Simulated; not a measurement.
# How long does CCSD(T) take for CH4BFIn?

CH4BFIn has 8 atoms, and is taken here with a charge of +1 and with spin multiplicity 1. A run at the CCSD(T)/def2-SVP level (88 basis functions) needed 5.4 s, on 1 thread of an Intel Xeon 6975P-C (Granite Rapids). Every run below took under ten seconds.

Neighbour distances include: In–F 2.45 Å, B–F 1.40 Å, B–C 1.53 Å, C–H 1.10 to 1.11 Å. Single points, run with an electronic-structure code. Settings: core potential. Hardware for each run: 1 thread of an Intel Xeon 6975P-C (Granite Rapids).

| Method | Basis | Energy (hartree) | Correlation energy (hartree) | HOMO–LUMO gap (eV) | Wall time | Notes |
| --- | --- | --- | --- | --- | --- | --- |
| PBE0 | def2-TZVPD (206 functions) | −355.07189 | – | 6.58 | 5.7 s | also forces |
| MP2 | def2-TZVPP (199 functions) | −354.25833 | −0.77459 | – | 3.9 s | 7 frozen orbitals |
| CCSD(T) | def2-SVP (88 functions) | −353.80123 | −0.51529 | – | 5.4 s | 7 frozen orbitals |

No ratio to PBE0/def2-TZVPD is drawn for MP2/def2-TZVPP or CCSD(T)/def2-SVP, since the runs differ in settings.

The CCSD(T)/def2-SVP run was launched with `dft run input.yaml --threads 1 --pin off --max-ram 2610MiB --events-out events.jsonl --progress --plain --runs-dir runs`.

Each time is the wall time of a single run on a shared host, where other jobs can slow it. The program was a development build of December 2026, and later builds may differ in speed. Unless noted, its times include a search for a lower state from other starts. Results belong to these settings; their convergence is not shown here.
